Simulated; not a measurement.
How long does CCSD(T) take for C2HLiP?

C2HLiP (SMILES [Li][P]=C=[CH+]) has 5 atoms, and is taken here with a charge of +1 and with spin multiplicity 3, which need not be its ground state. A run at the CCSD(T)/def2-TZVPP level (137 basis functions) needed 35 s, on 1 thread of an AMD EPYC 7R43 (Zen 3). Every run below took under a minute.

Neighbour distances: C–P 1.67 Å, Li–P 2.52 Å, C–C 1.24 Å, C–H 1.08 Å. Single point, run with an electronic-structure code. Settings: def2-TZVPP (137 functions); unrestricted. CCSD(T) (7 frozen orbitals) took 35 s on 1 thread of an AMD EPYC 7R43 (Zen 3). Result: energy −424.74530 hartree, correlation energy −0.46851 hartree.

⟨S²⟩ of the unrestricted determinant reaches 2.37, against 2.00 for a pure spin state.

Another geometry was used too. Neighbour distances: C–P 1.69 Å, Li–P 2.50 Å, C–C 1.22 Å, C–H 1.05 Å. Single point, run with an electronic-structure code. Settings: def2-SVP (60 functions); unrestricted; no search from other starts. r²SCAN-D4 took 2.9 s on 1 thread of an AMD EPYC 7R43 (Zen 3). Result: energy −425.10927 hartree.

The CCSD(T)/def2-TZVPP run was launched with:
    dft run input.yaml --threads 1 --pin off --max-ram 2610MiB --events-out events.jsonl --progress --plain --runs-dir runs

Each time is the wall time of a single run on a host shared with other jobs, which makes it rough. The times of the program are those of a development build of December 2026. Unless noted, its times include a search for a lower state from other starts. The results hold for the settings shown, and need not be converged.
